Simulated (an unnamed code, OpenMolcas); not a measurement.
# S4: results and run times by method

S4 has 4 atoms, and is taken here with a charge of −1 and with spin multiplicity 2. A run at the CCSD(T)/def2-TZVPD level (184 basis functions) finished in 6.6 min in the unnamed code, on 4 threads of an Arm Neoverse V2, building on an earlier run.

Neighbour distances: S–S 1.97 to 2.25 Å. Single points, computed with the unnamed code. Settings: def2-TZVPD (184 functions); unrestricted; no search from other starts; started from an earlier run. Hardware for each run: 4 threads of an Arm Neoverse V2.

| Method | Energy (hartree) | Correlation energy (hartree) | Wall time | Notes |
| --- | --- | --- | --- | --- |
| PBE-D4 | −1592.26126 | – | 2.7 s |  |
| revPBE-D4 | −1592.65718 | – | 2.7 s |  |
| r²SCAN-D4 | −1592.81396 | – | 7.0 s |  |
| HF | −1590.20468 | – | 8.5 s |  |
| HSE06-D4 | −1592.33483 | – | 4.7 s |  |
| PBE0-D4 | −1592.36278 | – | 6.0 s | also forces |
| r²SCANh-D4 | −1592.79994 | – | 9.0 s |  |
| PBE-QIDH | −1591.99593 | – | 12 s | 20 frozen orbitals |
| RPA@PBE | −1591.30554 | −1.16778 | 4.4 s | 20 frozen orbitals |
| CCSD(T) | −1590.99841 | −0.79371 | 6.6 min | 20 frozen orbitals |

No ratio to PBE-D4 is drawn for the higher levels, because of different settings or a start from an earlier run. The highest filled level lies above zero in at least one run, where the extra charge is then held only by the finite basis. The T1 diagnostic reaches 0.057, so coupled cluster is less dependable here than usual.

Another geometry was used too. Neighbour distances: S–S 1.99 to 2.11 Å. Single points, run with OpenMolcas 26.06. Settings: STO-3G (36 functions). Each run used 1 thread of an Intel Xeon Platinum 8488C (Sapphire Rapids).

| Method | Energy (hartree) | Notes |
| --- | --- | --- |
| PBE | −1574.25049 | unrestricted |
| r²SCAN | −1574.92430 | unrestricted |
| HF | −1572.52102 | unrestricted |
| PBE0 | −1574.45980 | unrestricted |
| CCSD | −1572.61307 | 20 frozen orbitals; restricted open-shell |

The highest filled level lies above zero in at least one run, where the extra charge is then held only by the finite basis.

The CCSD(T)/def2-TZVPD run was launched with `dft run in.yaml --threads 4 --pin off --events-out ev --progress --plain --max-ram 3916MiB`.

Each time is the wall time of a single run on a host shared with other jobs, which makes it rough. The unnamed code was a development build of December 2026, and later builds may differ in speed. Results belong to these settings; their convergence is not shown here.
